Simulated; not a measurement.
# Mg2Cr3InS8 at 2 levels of theory: results, times and hardware

The system is a crystal of composition Mg2Cr3InS8. A run at the r²SCAN level (14 atoms, 5×5×5 k mesh) took 4.5 min, on 1 thread of an Arm Neoverse V2.

Cell: 14 atoms, space group R-3m, edges of 7.387 Å, angles of 59.2°, 20.01 Å³ per atom. Single points with forces, stress, populations and field gradients, run with an electronic-structure code. Settings: a 5×5×5 k mesh; spin-polarised. Each one ran with 1 thread of an Arm Neoverse V2.
- PBE (plane waves to 420 eV with PAW): 1.8 min; gap 0.69 eV, pressure −0.3 GPa, largest force 0.049 eV/Å, net moment 9.00 μB
- r²SCAN (plane waves to 500 eV with PAW; also fields on a grid): 4.5 min; gap 1.37 eV, pressure −1.0 GPa, largest force 0.240 eV/Å, net moment 9.00 μB

No ratio is drawn from the two times, since the runs differ in settings.

The r²SCAN run was launched with `dft run input.yaml --threads 1 --pin off --max-ram 3072MiB --backend cpu --events-out ev --progress --plain --runs-dir out`.

Each time is the wall time of a single run on a shared host, where other jobs can slow it. The times of the program are those of a development build of December 2026. With spin, its times can include a search for a lower state. Gaps are read on the k mesh, which can miss the band edges. The results hold for the settings shown, and need not be converged.
